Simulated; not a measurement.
# SnSi11N15: results and run times by method

The system is a supercell of composition SnSi11N15. A run at the HSE06 level (27 atoms, 1×1×1 shifted k mesh) took 24 s, on 8 threads of an Arm Neoverse V2. Every run below took under a minute.

Cell: 27 atoms, edges of 7.663, 7.663 and 5.852 Å, angles of 90°, 90° and 120°, 11.02 Å³ per atom. Single points with forces, run with an electronic-structure code. Settings: a 1×1×1 shifted k mesh; spin-polarised; total moment held. Hardware for each run: 8 threads of an Arm Neoverse V2.

| Method | Basis | Gap (eV) | Largest force (eV/Å) | Net moment (μB) | Wall time |
| --- | --- | --- | --- | --- | --- |
| LDA | PAW (an earlier set), 420 eV | 0.40 | 0.311 | 1.00 | 2.1 s |
| PBEsol | PAW (an earlier set), 420 eV | 0.52 | 0.129 | 1.00 | 2.3 s |
| r²SCAN | PAW (an earlier set), 500 eV | 0.93 | 0.502 | 1.00 | 6.5 s |
| HSE06 | PAW (an earlier set), 420 eV | 1.46 | 0.761 | 1.00 | 24 s |

No ratio to LDA is drawn for r²SCAN or HSE06, because of different settings or searches for a lower state. The gap is 1.06 eV wider with HSE06 than with LDA. At one k point in this cell, the results of HSE06 may be off.

The HSE06 run was launched with `dft run input.yaml --threads 8 --pin off --max-ram 19783MiB --backend cpu --events-out ev --progress --plain --runs-dir out`.

Times are wall-clock times, each measured once on a host shared with other jobs, which makes it rough. The program was a development build of December 2026, and later builds may differ in speed. With spin, its times can include a search for a lower state. Gaps lie between the cell's highest filled and lowest empty level on the k mesh. The 1×1×1 mesh is coarse, and a denser one would cost more. Results belong to these settings; their convergence is not shown here.
